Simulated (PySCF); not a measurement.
What PBE0 and B3LYP cost for C5H7NOSi

C5H7NOSi (SMILES O=CNC1=C[SiH2]C=C1) has 15 atoms, and is taken here as neutral and with spin multiplicity 1. An NMR calculation at the B3LYP/pcSseg-1 level (178 basis functions) finished in 44 s in PySCF, on 1 thread of an Arm Neoverse N1.

Neighbour distances include: Si–C 1.86 to 1.88 Å, C–O 1.20 Å, C–N 1.37 to 1.39 Å, C–C 1.35 to 1.49 Å. NMR calculations, computed with PySCF 2.14.0 (with in-house routines). Settings: pcSseg-1 (178 functions); density fitting. Each run used 1 thread of an Arm Neoverse N1.

Method  Mean C shielding (ppm)  Mean H shielding (ppm)  HOMO–LUMO gap (eV)  Wall time  Notes
B3LYP   36.9                    25.23                   4.51                44 s
PBE0    40.9                    24.75                   4.94                44 s       continuum solvent, acetonitrile

No cost ratio is given, since the runs differ in settings.

Each time is the wall time of a single run on a shared host, where other jobs can slow it. The results hold for the settings shown, and need not be converged.
